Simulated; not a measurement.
# The cost of calculations on CH4ClNOSSi

CH4ClNOSSi (SMILES N[Si](S)(Cl)C=O) has 10 atoms, and is taken here as neutral and with spin multiplicity 1. A run at the CCSD(T)/def2-TZVPP level (275 basis functions) needed 7.9 min, on 4 threads of an Arm Neoverse N1. Every run below took under ten minutes.

Neighbour distances include: Si–Cl 2.06 Å, Si–S 2.12 Å, Si–N 1.69 Å, Si–C 1.92 Å. Single points, run with an electronic-structure code. Hardware for each run: 4 threads of an Arm Neoverse N1.

| Method | Basis | Energy (hartree) | Correlation energy (hartree) | HOMO–LUMO gap (eV) | Dipole (D) | Wall time | Notes |
| --- | --- | --- | --- | --- | --- | --- | --- |
| PBE-D4 | def2-TZVPP (275 functions) | −1317.89818 | – | 2.69 | 1.85 | 5.5 s | also forces |
| r²SCAN-D4 | def2-TZVPP (275 functions) | −1318.41940 | – | 3.15 | 1.91 | 10 s | also forces |
| PBE0-D4 | def2-TZVPP (275 functions) | −1317.99567 | – | 5.27 | – | 7.5 s |  |
| ωB97M-V | def2-TZVPP (275 functions) | −1318.47298 | – | 9.82 | 1.88 | 26 s | also forces |
| ωB97X-V | def2-TZVPP (275 functions) | −1318.35890 | – | 10.02 | – | 18 s |  |
| B2PLYP | def2-TZVPP (275 functions) | −1318.08800 | – | – | – | 13 s | 18 frozen orbitals |
| MP2 | def2-QZVPP (501 functions) | −1316.89521 | −1.16471 | – | – | 52 s | 18 frozen orbitals |
| CCSD(T) | def2-TZVPP (275 functions) | −1316.86328 | −1.17369 | – | – | 7.9 min | 18 frozen orbitals |

On like hardware and at like settings, r²SCAN-D4/def2-TZVPP took about 1.8 times as long as PBE-D4/def2-TZVPP, and ωB97M-V/def2-TZVPP about 4.6 times. No ratio to PBE-D4/def2-TZVPP is drawn for the other higher levels, since the runs differ in settings.

The CCSD(T)/def2-TZVPP run was launched with `dft run in.yaml --threads 4 --pin off --events-out ev --progress --plain --max-ram 10444MiB`.

Each time is the wall time of a single run on a shared host, where other jobs can slow it. The program was a development build of December 2026, and later builds may differ in speed. Unless noted, its times include a search for a lower state from other starts. The results hold for the settings shown, and need not be converged.
